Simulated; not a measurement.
The cost of calculations on Ta2S2

Ta2S2 has 4 atoms, and is taken here as neutral and with spin multiplicity 1. A run at the PBE0-D4/def2-TZVP level (154 basis functions) took 2.5 s, on 4 threads of an Arm Neoverse V2, building on an earlier run. Every run below took under ten seconds.

Neighbour distances: Ta–Ta 2.33 Å, Ta–S 2.35 Å. Single points, computed with an electronic-structure code. Settings: def2-TZVP (154 functions); no search from other starts; core potential; started from an earlier run. Each one ran with 4 threads of an Arm Neoverse V2.

Method     Energy (hartree)  HOMO–LUMO gap (eV)  Wall time
PBE-D4     −910.22049        0.33                1.6 s
r²SCAN-D4  −910.47214        0.62                4.3 s
PBE0-D4    −910.16706        1.81                2.5 s

No ratio to PBE-D4 is drawn for r²SCAN-D4 or PBE0-D4, because of a start from an earlier run.

The PBE0-D4 run was launched with:
    dft run in.yaml --threads 4 --pin off --events-out ev --progress --plain --max-ram 3916MiB

Times are wall-clock times, each measured once on a shared host, where other jobs can slow it. The program was a development build of December 2026, and later builds may differ in speed. Results belong to these settings; their convergence is not shown here.
